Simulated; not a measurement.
# CH2GeNSb: results and run times by method

CH2GeNSb (SMILES [CH2]=[Sb][N+]#[Ge-]) has 6 atoms, and is taken here as neutral and with spin multiplicity 1. A run at the r²SCAN-D4/def2-SVP level (96 basis functions) needed 2.7 s, on 1 thread of an Intel Xeon Platinum 8488C (Sapphire Rapids).

Neighbour distances: Sb–N 1.99 Å, C–Sb 1.98 Å, Ge–N 1.64 Å, C–H 1.08 Å. Single points, run with an electronic-structure code. Hardware for each run: 1 thread of an Intel Xeon Platinum 8488C (Sapphire Rapids).

| Method | Basis | Energy (hartree) | Wall time | Notes |
| --- | --- | --- | --- | --- |
| r²SCAN-D4 | def2-SVP (96 functions) | −2410.95756 | 2.7 s | no search from other starts; core potential |
| HF | STO-3G (57 functions) | −8395.34722 | 0.99 s |  |

No ratio is drawn from the two times, since the runs differ in settings.

The r²SCAN-D4/def2-SVP run was launched with `dft run input.yaml --threads 1 --pin off --max-ram 2610MiB --events-out events.jsonl --progress --plain --runs-dir runs`.

Times are wall-clock times, each measured once on a host shared with other jobs, which makes it rough. The program was a development build of December 2026, and later builds may differ in speed. Unless noted, its times include a search for a lower state from other starts. Results belong to these settings; their convergence is not shown here.
